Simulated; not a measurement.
# How long does r²SCAN take for C5H5BO2?

C5H5BO2 (SMILES O=CC1=CC(O)=CB1) has 13 atoms, and is taken here as neutral and with spin multiplicity 1. A run at the r²SCAN-D4/def2-SVP level (137 basis functions) took 1.9 s, on 2 threads of an Intel Xeon 6975P-C (Granite Rapids). Every run below took under ten seconds.

Neighbour distances include: C–O 1.21 to 1.34 Å, C–C 1.35 to 1.48 Å, B–C 1.54 to 1.61 Å, O–H 0.97 Å. Single points, computed with an electronic-structure code. Each one ran with 2 threads of an Intel Xeon 6975P-C (Granite Rapids).
- r²SCAN-D4 (def2-SVP, 137 functions; no search from other starts): 1.9 s; energy −368.29260 hartree, HOMO–LUMO gap 1.64 eV
- HF (STO-3G, 45 functions): 0.26 s; energy −361.89003 hartree

No cost ratio is given, since the runs differ in settings.

The r²SCAN-D4/def2-SVP run was launched with `dft run input.yaml --threads 2 --pin off --max-ram 5220MiB --events-out events.jsonl --progress --plain --runs-dir runs`.

Each time is the wall time of a single run on a host shared with other jobs, which makes it rough. The program was a development build of December 2026, and later builds may differ in speed. Unless noted, its times include a search for a lower state from other starts. Results belong to these settings; their convergence is not shown here.
